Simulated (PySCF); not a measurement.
# How long does PBE0 take for C6H10O2?

C6H10O2 (SMILES C=CC(=O)OCCC) has 18 atoms, and is taken here as neutral and with spin multiplicity 1. An NMR calculation at the PBE0/pcSseg-1 level (186 basis functions) needed 28 s in PySCF, on 1 thread of an Intel Xeon Platinum 8375C (Ice Lake). Every run below took under a minute.

Neighbour distances: C–O 1.21 to 1.43 Å, C–C 1.32 to 1.53 Å, C–H 1.08 to 1.10 Å. NMR calculations with field gradients, computed with PySCF 2.14.0 (with in-house routines). Settings: density fitting.
- B97-D (6-311G**, 204 functions; also a triplet excitation): 56 s on 1 thread of an Arm Neoverse V1; mean C shielding 96.7 ppm, mean H shielding 28.71 ppm, HOMO–LUMO gap 4.20 eV
- B3LYP (6-31G-J, 136 functions): 18 s on 1 thread of an Arm Neoverse V1; mean C shielding 96.8 ppm, mean H shielding 29.52 ppm, HOMO–LUMO gap 6.32 eV
- PBE0 (pcSseg-1, 186 functions): 28 s on 1 thread of an Intel Xeon Platinum 8375C (Ice Lake); mean C shielding 93.9 ppm, mean H shielding 28.21 ppm, HOMO–LUMO gap 6.76 eV

No ratio to B97-D/6-311G** is drawn for B3LYP/6-31G-J or PBE0/pcSseg-1, since the runs differ in hardware or settings.

Times are wall-clock times, each measured once on a host shared with other jobs, which makes it rough. Results belong to these settings; their convergence is not shown here.
